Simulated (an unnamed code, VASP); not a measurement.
# MgPdF6 at 3 levels of theory: results, times and hardware

The system is a crystal of composition MgPdF6.

Cell: 8 atoms, space group R-3, edges of 5.345 Å, angles of 55.2°, 11.99 Å³ per atom. Single points with forces and stress, run with the unnamed code. Settings: a 6×6×6 k mesh; no spin polarisation. Hardware for each run: 2 threads of an Arm Neoverse V2.

| Method | Basis | Gap (eV) | Pressure (GPa) | Largest force (eV/Å) | Wall time | Notes |
| --- | --- | --- | --- | --- | --- | --- |
| PBE | PAW, 420 eV | 2.00 | 5.3 | 0.253 | 5.1 s | also bands on a path |
| r²SCAN | PAW, 500 eV | 2.45 | 0.0 | 0.001 | 10 s |  |

No ratio is drawn from the two times, since the runs differ in settings.

Another cell: 8 atoms, space group R-3, edges of 4.946, 4.946 and 5.298 Å, angles of 117.8°, 117.8° and 60°, 11.82 Å³ per atom. Single point with forces and stress, run with VASP 6.6.1. Settings: plane waves to 520 eV with PAW (F, Mg, Pd); a 3×3×3 k mesh; no spin polarisation; HSE06 with 1 MPI rank on an Intel Xeon Platinum 8488C (Sapphire Rapids). Result: gap 5.06 eV, pressure 10.0 GPa, largest force 2.215 eV/Å.

The forces show that the atoms are well away from equilibrium.

Starting cell: 8 atoms, space group P1, edges of 5.246, 5.413 and 5.366 Å, angles of 54.1°, 52.8° and 54.2°, 11.48 Å³ per atom. Relaxation of cell and atoms, computed with the unnamed code. Settings: plane waves to 500 eV with PAW; a 6×6×6 k mesh; no spin polarisation. r²SCAN took 2.7 min on 1 thread of an AMD EPYC 9R45 (Zen 5). Result: relaxed volume 12.01 Å³/atom, gap 2.45 eV.

Each step of the HSE06 run was launched with `mpirun -np 1 vasp_std > vasp.out`.

Times are wall-clock times, each measured once on a shared host, where other jobs can slow it. The times of the unnamed code are those of a development build of December 2026. Gaps are read on the k mesh, which can miss the band edges. Results belong to these settings; their convergence is not shown here.
